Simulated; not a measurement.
# The cost of calculations on CH8AsNSi

CH8AsNSi (SMILES C[AsH]N[SiH3]) has 12 atoms, and is taken here as neutral and with spin multiplicity 1. A run at the CCSD(T)/def2-TZVPP level (264 basis functions) finished in 2.5 min, on 4 threads of an Intel Xeon Platinum 8259CL (Cascade Lake).

Neighbour distances include: As–N 1.86 Å, C–As 1.96 Å, Si–N 1.72 Å, As–H 1.53 Å. Single points, run with an electronic-structure code. Each one ran with 4 threads of an Intel Xeon Platinum 8259CL (Cascade Lake).

| Method | Basis | Energy (hartree) | Correlation energy (hartree) | HOMO–LUMO gap (eV) | Dipole (D) | Wall time | Notes |
| --- | --- | --- | --- | --- | --- | --- | --- |
| BLYP-D4 | def2-TZVPP (264 functions) | −2623.11609 | – | 4.86 | – | 2.4 s |  |
| revPBE-D4 | def2-TZVPP (264 functions) | −2622.85970 | – | 4.92 | – | 2.5 s |  |
| B97M-V | def2-TZVPP (264 functions) | −2622.61045 | – | 5.41 | – | 8.5 s |  |
| r²SCAN-D4 | def2-TZVPP (264 functions) | −2623.01181 | – | 5.44 | 0.65 | 4.9 s | also forces |
| HSE06-D4 | def2-TZVPP (264 functions) | −2622.58774 | – | 6.14 | – | 4.4 s |  |
| LC-ωPBE | def2-TZVPP (264 functions) | −2622.65664 | – | 11.71 | – | 3.5 s |  |
| PBE0-D4 | def2-TZVPP (264 functions) | −2622.59911 | – | 6.91 | – | 4.0 s |  |
| B2PLYP | def2-TZVPP (264 functions) | −2622.52483 | – | – | – | 7.0 s | 16 frozen orbitals |
| MP2 | def2-QZVPP (513 functions) | −2621.35058 | −1.11246 | – | – | 29 s | 16 frozen orbitals |
| RPA@PBE | def2-TZVPP (264 functions) | −2621.44830 | −1.33258 | – | – | 6.5 s | 16 frozen orbitals |
| CCSD(T) | def2-TZVPP (264 functions) | −2621.04993 | −0.87157 | – | – | 2.5 min | 16 frozen orbitals |

At the same numerical settings on the same kind of machine, B2PLYP/def2-TZVPP took about 2.9 times as long as BLYP-D4/def2-TZVPP, RPA@PBE/def2-TZVPP about 2.7 times and CCSD(T)/def2-TZVPP about 63 times. No ratio to BLYP-D4/def2-TZVPP is drawn for r²SCAN-D4/def2-TZVPP or MP2/def2-QZVPP, since the runs differ in settings.

Times are wall-clock times, each measured once on a shared host, where other jobs can slow it. The program was a development build of December 2026, and later builds may differ in speed. Unless noted, its times include a search for a lower state from other starts. The results hold for the settings shown, and need not be converged.
